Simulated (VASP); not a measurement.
# How long does r²SCAN take for RuAs?

The system is a crystal of composition RuAs. A run at the r²SCAN level (2 atoms, 10×10×10 k mesh) needed 2.7 min in VASP, with 1 MPI rank on an Intel Xeon (Emerald Rapids). Every run below took under five minutes.

Cell: 2 atoms, space group F-43m, edges of 3.871 Å, angles of 60°, 20.51 Å³ per atom. Single points with fields on a grid, computed with VASP 6.6.1. Settings: no spin polarisation. Each one ran with 1 MPI rank on an Intel Xeon (Emerald Rapids).
- PBE (plane waves to 500 eV with PAW (As, Ru_pv); 8×8×8 mesh): 42 s; no gap, pressure 0.0 GPa
- r²SCAN (plane waves to 550 eV with PAW (As, Ru_pv); 10×10×10 mesh): 2.7 min; no gap, pressure −3.1 GPa

No ratio is drawn from the two times, since the runs differ in settings. The time of r²SCAN includes a first step with PBE, which took 35 s. A busy host probably lengthened the run of PBE.

Each step of the r²SCAN run was launched with `mpirun -np 1 vasp_std > vasp.out`.

Each time is the wall time of a single run on a shared host, where other jobs can slow it. The results hold for the settings shown, and need not be converged.
